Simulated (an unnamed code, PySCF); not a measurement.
# How long does MP2 take for C3H6BF?

C3H6BF (SMILES FBC1CC1) has 11 atoms, and is taken here as neutral and with spin multiplicity 1. A run at the MP2/def2-TZVPP level (239 basis functions) needed 4.8 s in the unnamed code, on 2 threads of an Intel Xeon at 2.7 GHz.

Neighbour distances include: B–F 1.33 Å, C–C 1.48 to 1.52 Å, B–C 1.54 Å, C–H 1.09 Å. NMR calculations, run with PySCF 2.14.0 (with in-house routines). Settings: pcSseg-2 (264 functions); density fitting. Hardware for each run: 1 thread of an Arm Neoverse V1.

| Method | Mean C shielding (ppm) | Mean H shielding (ppm) | HOMO–LUMO gap (eV) |
| --- | --- | --- | --- |
| KT3 | 176.5 | 30.05 | 5.90 |
| PBE | 172.4 | 29.77 | 5.74 |
| B3LYP | 173.8 | 30.07 | 7.67 |
| CAM-B3LYP | 177.9 | 30.01 | 10.60 |
| PBE0 | 178.7 | 29.91 | 8.15 |

Another geometry was used too. Neighbour distances include: B–F 1.34 Å, C–C 1.48 to 1.53 Å, B–C 1.54 Å, C–H 1.09 Å. Single points, run with the unnamed code. Each one ran with 2 threads of an Intel Xeon at 2.7 GHz.

| Method | Basis | Energy (hartree) | Correlation energy (hartree) | Wall time | Notes |
| --- | --- | --- | --- | --- | --- |
| MP2 | def2-TZVPP (239 functions) | −242.19573 | −0.85102 | 4.8 s | 5 frozen orbitals |
| CCSD(T) | def2-SVP (100 functions) | −241.81200 | −0.74555 | 6.9 s | 5 frozen orbitals |

No cost ratio is given, since the runs differ in settings.

Another geometry was used too. Neighbour distances include: B–F 1.32 Å, C–C 1.48 to 1.52 Å, B–C 1.55 Å, C–H 1.08 Å. Single point, run with PySCF 2.14.0. Settings: 6-31G* (82 functions), G₀W₀@TPSSh. Result: HOMO–LUMO gap 12.54 eV.

The GW gap is that between quasiparticle levels.

Another geometry was used too. Neighbour distances include: B–F 1.32 Å, C–C 1.48 to 1.52 Å, B–C 1.54 Å, C–H 1.08 Å. Single point, computed with the unnamed code. Settings: def2-SVP (100 functions); no search from other starts. r²SCAN-D4 took 1.3 s on 2 threads of an Intel Xeon at 2.7 GHz. Result: energy −242.32983 hartree.

The MP2/def2-TZVPP run was launched with `dft run input.yaml --threads 2 --pin off --max-ram 4350MiB --events-out events.jsonl --progress --plain --runs-dir runs`.

Times are wall-clock times, each measured once on a shared host, where other jobs can slow it. The times of the unnamed code are those of a development build of December 2026. Unless noted, its times include a search for a lower state from other starts. The results hold for the settings shown, and need not be converged.
